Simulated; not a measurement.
# CHAuS2: results and run times by method

CHAuS2 (SMILES S=[C](S)[Au]) has 5 atoms, and is taken here as neutral and with spin multiplicity 1. A run at the CCSD(T)/def2-TZVP level (151 basis functions) took 42 s, on 2 threads of an Intel Xeon at 2.7 GHz. Every run below took under a minute.

Neighbour distances: Au–C 1.99 Å, C–S 1.61 to 1.73 Å, S–H 1.36 Å. Single point, computed with an electronic-structure code. Settings: def2-TZVP (151 functions); core potential. CCSD(T) (11 frozen orbitals) took 42 s on 2 threads of an Intel Xeon at 2.7 GHz. Result: energy −969.27270 hartree, correlation energy −0.97525 hartree.

Another geometry was used too. Neighbour distances: Au–C 2.02 Å, C–S 1.63 to 1.74 Å, S–H 1.34 Å. Single point, computed with an electronic-structure code. Settings: def2-SVP (87 functions); no search from other starts; core potential. r²SCAN-D4 took 1.7 s on 2 threads of an Intel Xeon at 2.7 GHz. Result: energy −970.51538 hartree.

The CCSD(T)/def2-TZVP run was launched with `dft run input.yaml --threads 2 --pin off --max-ram 4350MiB --events-out events.jsonl --progress --plain --runs-dir runs`.

Each time is the wall time of a single run on a shared host, where other jobs can slow it. The program was a development build of December 2026, and later builds may differ in speed. Unless noted, its times include a search for a lower state from other starts. The results hold for the settings shown, and need not be converged.
